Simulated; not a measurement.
# The cost of calculations on BSiNH4

BSiNH4 has 7 atoms, and is taken here as neutral and with spin multiplicity 1. A run at the CCSD(T)/def2-TZVPP level (160 basis functions) finished in 17 s, on 2 threads of an Intel Xeon Platinum 8259CL (Cascade Lake). Every run below took under a minute.

Neighbour distances include: Si–N 1.61 Å, B–Si 2.00 Å, Si–H 1.48 Å, N–H 1.01 Å. Single points, computed with an electronic-structure code. Settings: def2-TZVPP (160 functions). Hardware for each run: 2 threads of an Intel Xeon Platinum 8259CL (Cascade Lake).
- PBE-D4: 1.6 s; energy −371.20504 hartree
- r²SCAN-D4: 2.8 s; energy −371.38596 hartree
- B3LYP-D4: 2.6 s; energy −371.50209 hartree
- PBE0-D4: 2.3 s; energy −371.23695 hartree, HOMO–LUMO gap 4.06 eV
- ωB97M-V: 6.0 s; energy −371.39934 hartree
- CCSD(T) (7 frozen orbitals): 17 s; energy −370.83806 hartree, correlation energy −0.47962 hartree

At the same numerical settings on the same kind of machine, r²SCAN-D4 took about 1.8 times as long as PBE-D4, ωB97M-V about 3.9 times and CCSD(T) about 11 times.

The CCSD(T) run was launched with `dft run in.yaml --threads 2 --pin off --events-out ev --progress --plain --max-ram 4352MiB`.

Each time is the wall time of a single run on a shared host, where other jobs can slow it. The times of the program are those of a development build of December 2026. Unless noted, its times include a search for a lower state from other starts. Results belong to these settings; their convergence is not shown here.
